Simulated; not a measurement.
# CH5AlClNO: results and run times by method

CH5AlClNO (SMILES C[O][Al]([NH2])[Cl]) has 10 atoms, and is taken here as neutral and with spin multiplicity 1. A run at the CCSD(T)/def2-TZVPP level (247 basis functions) needed 2.0 min, on 4 threads of an Arm Neoverse V1. Every run below took under five minutes.

Neighbour distances include: Al–Cl 2.09 Å, Al–O 1.67 Å, Al–N 1.75 Å, C–O 1.40 Å. Single points, computed with an electronic-structure code. Each one ran with 4 threads of an Arm Neoverse V1.

| Method | Basis | Energy (hartree) | Correlation energy (hartree) | HOMO–LUMO gap (eV) | Dipole (D) | Wall time | Notes |
| --- | --- | --- | --- | --- | --- | --- | --- |
| BLYP-D4 | def2-TZVPP (247 functions) | −873.94084 | – | 4.98 | – | 2.0 s |  |
| revPBE-D4 | def2-TZVPP (247 functions) | −873.79764 | – | 5.12 | – | 2.1 s |  |
| B97M-V | def2-TZVPP (247 functions) | −873.76840 | – | 5.61 | – | 8.5 s |  |
| r²SCAN-D4 | def2-TZVPP (247 functions) | −873.83218 | – | 5.86 | 1.35 | 4.3 s | also forces |
| HSE06-D4 | def2-TZVPP (247 functions) | −873.49975 | – | 6.58 | – | 3.2 s |  |
| PBE0-D4 | def2-TZVPP (247 functions) | −873.52254 | – | 7.35 | – | 2.8 s |  |
| r²SCANh-D4 | def2-TZVPP (247 functions) | −873.82006 | – | 6.66 | – | 4.8 s |  |
| PBE-QIDH | def2-TZVPP (247 functions) | −873.32703 | – | – | – | 4.9 s | 13 frozen orbitals |
| MP2 | def2-QZVPP (461 functions) | −872.76103 | −0.95712 | – | – | 19 s | 13 frozen orbitals |
| RPA@PBE | def2-TZVPP (247 functions) | −873.14643 | −1.42657 | – | – | 6.0 s | 13 frozen orbitals |
| CCSD(T) | def2-TZVPP (247 functions) | −872.73508 | −0.95989 | – | – | 2.0 min | 13 frozen orbitals |

On like hardware and at like settings, PBE-QIDH/def2-TZVPP took about 2.5 times as long as BLYP-D4/def2-TZVPP, RPA@PBE/def2-TZVPP about 3.1 times and CCSD(T)/def2-TZVPP about 61 times. No ratio to BLYP-D4/def2-TZVPP is drawn for r²SCAN-D4/def2-TZVPP or MP2/def2-QZVPP, since the runs differ in settings.

The CCSD(T)/def2-TZVPP run was launched with `dft run in.yaml --threads 4 --pin off --events-out ev --progress --plain --max-ram 10444MiB`.

Each time is the wall time of a single run on a shared host, where other jobs can slow it. The times of the program are those of a development build of December 2026. Unless noted, its times include a search for a lower state from other starts. Results belong to these settings; their convergence is not shown here.
